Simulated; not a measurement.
# How long does r²SCAN take for W5Mo?

The system is a crystal of composition W5Mo. A run at the r²SCAN level (6 atoms, 12×12×4 k mesh) finished in 25 s, on 4 threads of an Intel Xeon 6975P-C (Granite Rapids). Every run below took under five minutes.

Cell: 6 atoms, space group P4/mmm, edges of 3.180, 3.180 and 9.542 Å, angles of 90°, 16.08 Å³ per atom. Single points with forces and stress, computed with an electronic-structure code. Settings: no spin polarisation.
- PBE (plane waves to 420 eV with PAW; 6×6×2 mesh): 0.91 s on 4 threads of an Intel Xeon 6975P-C (Granite Rapids); no gap, pressure −0.2 GPa, largest force 0.007 eV/Å
- PBEsol (plane waves to 420 eV with PAW; 12×12×4 mesh; also bands on a path, DOS, Bader charges, populations and fields on a grid): 2.8 min on 1 thread of an AMD EPYC (Zen 3); no gap, pressure −8.4 GPa, largest force 0.024 eV/Å
- r²SCAN (plane waves to 500 eV with PAW; 12×12×4 mesh; also bands on a path, DOS, Bader charges, populations and fields on a grid): 25 s on 4 threads of an Intel Xeon 6975P-C (Granite Rapids); no gap, pressure −4.1 GPa, largest force 0.042 eV/Å

No ratio to PBE is drawn for r²SCAN, since the runs differ in settings.

The r²SCAN run was launched with `dft run input.yaml --threads 4 --pin off --max-ram 8192MiB --backend cpu --events-out ev --progress --plain --runs-dir out`.

Times are wall-clock times, each measured once on a host shared with other jobs, which makes it rough. The times of the program are those of a development build of December 2026. Results belong to these settings; their convergence is not shown here.
